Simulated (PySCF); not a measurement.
# What ωB97X-D and PBE0 cost for C4H4Se2

C4H4Se2 (SMILES C=C1[Se]C=C[Se]1) has 10 atoms, and is taken here as neutral and with spin multiplicity 1. A TDDFT calculation at the PBE0/def2-SVPD level (194 basis functions) needed 18 s in PySCF, on 1 thread of an Intel Xeon 6975P-C (Granite Rapids). Every run below took under a minute.

Neighbour distances: C–Se 1.88 to 1.91 Å, C–C 1.34 Å, C–H 1.09 Å. TDDFT calculation with polarisability, run with PySCF 2.14.0 (with in-house routines). Settings: def2-SVPD (194 functions); density fitting; continuum solvent, chloroform. ωB97X-D (6 singlets) took 30 s on 1 thread of an Arm Neoverse V2. Result: lowest singlet excitation 3.60 eV, HOMO–LUMO gap 8.21 eV.

Another geometry was used too. Neighbour distances: C–Se 1.88 to 1.92 Å, C–C 1.33 Å, C–H 1.08 Å. TDDFT calculation with polarisability, computed with PySCF 2.14.0 (with in-house routines). Settings: def2-SVPD (194 functions); density fitting. PBE0 (6 singlets and 2 triplets) took 18 s on 1 thread of an Intel Xeon 6975P-C (Granite Rapids). Result: lowest singlet excitation 3.27 eV, HOMO–LUMO gap 4.66 eV.

Times are wall-clock times, each measured once on a host shared with other jobs, which makes it rough. The results hold for the settings shown, and need not be converged.
